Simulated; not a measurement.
# The cost of calculations on BSiSbH6

BSiSbH6 (SMILES [BH2][SbH][SiH3]) has 9 atoms, and is taken here as neutral and with spin multiplicity 3, which need not be its ground state. A run at the MP2/def2-mTZVPP level (112 basis functions) finished in 6.0 s, on 2 threads of an Arm Neoverse V1. Every run below took under ten seconds.

Neighbour distances include: Si–Sb 2.56 Å, B–Sb 2.20 Å, Sb–H 1.70 Å, Si–H 1.49 Å. Single point with forces, computed with an electronic-structure code. Settings: def2-mTZVPP (112 functions); unrestricted; no search from other starts; core potential. MP2 (10 frozen orbitals) took 6.0 s on 2 threads of an Arm Neoverse V1. Result: energy −556.57334 hartree, correlation energy −0.33838 hartree.

Another geometry was used too. Neighbour distances include: Si–Sb 2.36 Å, B–Sb 2.02 Å, Sb–H 1.57 Å, Si–H 1.37 Å. The geometry need not be a minimum. Single point, computed with an electronic-structure code. Settings: def2-SVP (88 functions); restricted open-shell; core potential. revPBE took 3.8 s on 2 threads of an Arm Neoverse V1. Result: energy −557.83487 hartree.

The MP2/def2-mTZVPP run was launched with `dft run in.yaml --threads 2 --pin off --events-out ev --progress --plain --max-ram 4352MiB`.

Times are wall-clock times, each measured once on a shared host, where other jobs can slow it. The times of the program are those of a development build of December 2026. Unless noted, its times include a search for a lower state from other starts. The results hold for the settings shown, and need not be converged.
